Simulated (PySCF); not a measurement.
# What revPBE and ωB97X cost for C3H3DyO2

C3H3DyO2 has 9 atoms, and is taken here with a charge of +2 and with spin multiplicity 1. A run at the ωB97X level (118 basis functions) finished in 10 s in PySCF, on 2 threads of an Arm Neoverse V1, building on an earlier run. Every run below took under a minute.

Neighbour distances include: Dy–O 2.04 Å, Dy–C 3.12 Å, C–O 1.30 Å, C–C 1.39 Å. Single points with forces, run with PySCF 2.14.0. Settings: Dy lcecp-1-SVP with ECP55, O def2-SVP, C def2-SVP, H def2-SVP (118 functions); density fitting; 9 f electrons in the core, outside the multiplicity; started from an earlier run. Hardware for each run: 2 threads of an Arm Neoverse V1.
- revPBE: 9.0 s; energy −302.84969 hartree, HOMO–LUMO gap 2.74 eV
- ωB97X: 10 s; energy −302.81436 hartree, HOMO–LUMO gap 8.91 eV

No cost ratio is given, because of a start from an earlier run.

The ωB97X run was launched with `OMP_NUM_THREADS=2 python run.py`.

Each time is the wall time of a single run on a host shared with other jobs, which makes it rough. The results hold for the settings shown, and need not be converged.
